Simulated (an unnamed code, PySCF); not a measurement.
# How long does PBE0 take for C5H2ClFO2?

C5H2ClFO2 (SMILES O=c1c(F)cocc1Cl) has 11 atoms, and is taken here as neutral and with spin multiplicity 1. A TDDFT calculation at the PBE0/def2-SVPD level (212 basis functions) took 45 s in PySCF, on 1 thread of an Arm Neoverse V1.

Neighbour distances include: C–Cl 1.71 Å, C–F 1.34 Å, C–O 1.21 to 1.34 Å, C–C 1.35 to 1.48 Å. TDDFT calculations with polarisability, run with PySCF 2.14.0 (with in-house routines). Settings: density fitting.
- LDA (pcSseg-0, 89 functions; 6 singlets; Tamm–Dancoff): 8.7 s on 1 thread of an AMD EPYC 7B13 (Zen 3); lowest singlet excitation 3.64 eV, HOMO–LUMO gap 3.40 eV
- PBE0 (def2-SVPD, 212 functions; 6 singlets and 2 triplets; also fields on a grid): 45 s on 1 thread of an Arm Neoverse V1; lowest singlet excitation 4.18 eV, HOMO–LUMO gap 5.78 eV

No cost ratio is given, since the runs differ in hardware and settings.

Neighbour distances include: C–Cl 1.71 Å, C–F 1.34 Å, C–O 1.21 to 1.34 Å, C–C 1.35 to 1.48 Å. Single point, run with the unnamed code. Settings: def2-SVP (140 functions); no search from other starts. r²SCAN-D4 result: energy −901.45397 hartree.

The r²SCAN-D4/def2-SVP run was launched with `dft run input.yaml --threads 4 --pin off --max-ram 7830MiB --events-out events.jsonl --progress --plain --runs-dir runs`.

Each time is the wall time of a single run on a host shared with other jobs, which makes it rough. The unnamed code was a development build of December 2026. Results belong to these settings; their convergence is not shown here.
